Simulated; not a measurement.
Al3H6F3 at 3 levels of theory: results, times and hardware

Al3H6F3 has 12 atoms, and is taken here as neutral and with spin multiplicity 3, which need not be its ground state. A run at the CCSD(T)/def2-SVP level (126 basis functions) finished in 34 s, on 2 threads of an AMD EPYC 9R45 (Zen 5). Every run below took under a minute.

Neighbour distances: Al–F 1.82 to 1.87 Å, Al–H 1.58 to 1.81 Å. Single points, computed with an electronic-structure code. Settings: unrestricted. Hardware for each run: 2 threads of an AMD EPYC 9R45 (Zen 5).

Method   Basis                       Energy (hartree)  Correlation energy (hartree)  Dipole (D)  Wall time  Notes
PBE0     def2-SVPD (189 functions)   −1029.49627       –                             0.54        6.9 s      also forces
MP2      def2-TZVPP (303 functions)  −1028.91016       −1.00435                      –           8.7 s      18 frozen orbitals
CCSD(T)  def2-SVP (126 functions)    −1028.10092       −0.82027                      –           34 s       18 frozen orbitals

No ratio to PBE0/def2-SVPD is drawn for MP2/def2-TZVPP or CCSD(T)/def2-SVP, since the runs differ in settings.

The CCSD(T)/def2-SVP run was launched with:
    dft run input.yaml --threads 2 --pin off --max-ram 4350MiB --events-out events.jsonl --progress --plain --runs-dir runs

Times are wall-clock times, each measured once on a shared host, where other jobs can slow it. The program was a development build of December 2026, and later builds may differ in speed. Unless noted, its times include a search for a lower state from other starts. Results belong to these settings; their convergence is not shown here.
